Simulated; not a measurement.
# Timings for Li2I2: PBE, CCSD(T) and more

Li2I2 has 4 atoms, and is taken here as neutral and with spin multiplicity 3, which need not be its ground state. A run at the CCSD(T)/def2-TZVPP level (138 basis functions) took 46 s, on 4 threads of an Arm Neoverse V2, building on an earlier run. Every run below took under a minute.

Neighbour distances: I–I 3.27 Å, Li–I 2.76 Å. Single points, run with an electronic-structure code. Settings: unrestricted; core potential; started from an earlier run. Hardware for each run: 4 threads of an Arm Neoverse V2.

| Method | Basis | Energy (hartree) | Correlation energy (hartree) | Wall time | Notes |
| --- | --- | --- | --- | --- | --- |
| PBE-D4 | def2-TZVP (128 functions) | −610.45632 | – | 1.7 s | no search from other starts |
| revPBE-D4 | def2-TZVP (128 functions) | −610.61037 | – | 1.8 s | no search from other starts |
| B97M-V | def2-TZVP (128 functions) | −610.53757 | – | 8.0 s | no search from other starts |
| r²SCAN-D4 | def2-TZVP (128 functions) | −610.74530 | – | 4.7 s | no search from other starts |
| HF | def2-TZVP (128 functions) | −608.28659 | – | 3.1 s | no search from other starts |
| BHLYP-D4 | def2-TZVP (128 functions) | −610.42279 | – | 2.5 s | no search from other starts |
| PBE0-D4 | def2-TZVP (128 functions) | −610.51067 | – | 6.0 s |  |
| ωB97M-V | def2-TZVP (128 functions) | −610.45304 | – | 9.5 s | no search from other starts |
| MP2 | def2-TZVP (128 functions) | −609.35023 | −1.06362 | 3.0 s | 8 frozen orbitals; no search from other starts |
| RPA@PBE | def2-TZVP (128 functions) | −609.66723 | −1.40820 | 4.1 s | 8 frozen orbitals; no search from other starts |
| CCSD(T) | def2-TZVPP (138 functions) | −609.33316 | −1.04551 | 46 s | 8 frozen orbitals; no search from other starts |

No ratio to PBE-D4/def2-TZVP is drawn for the higher levels, because of different settings or a start from an earlier run. The T1 diagnostic reaches 0.051, so coupled cluster is less dependable here than usual.

The CCSD(T)/def2-TZVPP run was launched with `dft run in.yaml --threads 4 --pin off --events-out ev --progress --plain --max-ram 3916MiB`.

Each time is the wall time of a single run on a shared host, where other jobs can slow it. The program was a development build of December 2026, and later builds may differ in speed. Unless noted, its times include a search for a lower state from other starts. Results belong to these settings; their convergence is not shown here.
